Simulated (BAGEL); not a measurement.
# Timings for SiPH3Cl: HF, B3LYP and more

SiPH3Cl has 6 atoms, and is taken here with a charge of +1 and with spin multiplicity 1. A run at the B3LYP/aug-cc-pVDZ level (108 basis functions) finished in 9.9 s in BAGEL, on 1 thread of an Arm Neoverse V2. Every run below took under a minute.

Neighbour distances: Si–Cl 2.03 Å, Si–P 2.24 Å, P–H 1.38 to 1.39 Å, Si–H 1.47 Å. Single points, computed with BAGEL 1.2.2. Settings: aug-cc-pVDZ (108 functions); density fitting with qzvpp-jkfit. Each run used 1 thread of an Arm Neoverse V2.

| Method | Energy (hartree) | HOMO–LUMO gap (eV) | Wall time |
| --- | --- | --- | --- |
| HF | −1090.64920 | 9.43 | 1.9 s |
| B3LYP | −1092.61432 | 3.69 | 9.9 s |
| PBE0 | −1092.15844 | 4.07 | 9.9 s |

No ratio to HF is drawn for B3LYP or PBE0, because of a very short run.

The B3LYP run was launched with `BAGEL_NUM_THREADS=1 BAGEL job.json > job.out`.

Each time is the wall time of a single run on a host shared with other jobs, which makes it rough. Results belong to these settings; their convergence is not shown here.
